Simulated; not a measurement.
# What PBE and CCSD(T) cost for CH10HfN2OSi

CH10HfN2OSi has 16 atoms, and is taken here with a charge of +1 and with spin multiplicity 2. A run at the CCSD(T)/def2-TZVPP level (362 basis functions) finished in 3.0 min, on one NVIDIA H100 GPU and 2 threads of an AMD EPYC 7R13 (Zen 3). Every run below took under five minutes.

Neighbour distances include: Hf–O 1.95 Å, Hf–N 2.03 to 2.04 Å, Hf–C 2.23 Å, Si–O 1.63 Å. Single points, run with an electronic-structure code. Settings: unrestricted; core potential. Each one ran with one NVIDIA H100 GPU and 2 threads of an AMD EPYC 7R13 (Zen 3).

| Method | Basis | Energy (hartree) | Correlation energy (hartree) | Wall time | Notes |
| --- | --- | --- | --- | --- | --- |
| PBE-D4 | def2-TZVPP (362 functions) | −565.95955 | – | 15 s |  |
| r²SCAN-D4 | def2-TZVPP (362 functions) | −566.23238 | – | 20 s |  |
| B3LYP-D4 | def2-TZVPP (362 functions) | −566.41699 | – | 11 s |  |
| PBE0-D4 | def2-TZVPP (362 functions) | −565.95134 | – | 9.5 s |  |
| ωB97M-V | def2-TZVPP (362 functions) | −566.12608 | – | 22 s |  |
| B2PLYP | def2-TZVPP (362 functions) | −565.93212 | – | 12 s | 9 frozen orbitals |
| MP2 | def2-QZVPP (679 functions) | −565.27260 | −1.36136 | 13 s | 9 frozen orbitals |
| CCSD(T) | def2-TZVPP (362 functions) | −565.24043 | −1.35049 | 3.0 min | 9 frozen orbitals |

No ratio to PBE-D4/def2-TZVPP is drawn for the higher levels, because of different settings or searches for a lower state.

The CCSD(T)/def2-TZVPP run was launched with `dft run in.yaml --threads 2 --pin off --events-out ev --progress --plain --max-ram 22528MiB --backend cuda --devices 0, --max-vram 18GiB`.

Each time is the wall time of a single run on a shared host, where other jobs can slow it. Other jobs may have used the GPU too. The times of the program are those of a development build of December 2026. Unless noted, its times include a search for a lower state from other starts. Results belong to these settings; their convergence is not shown here.
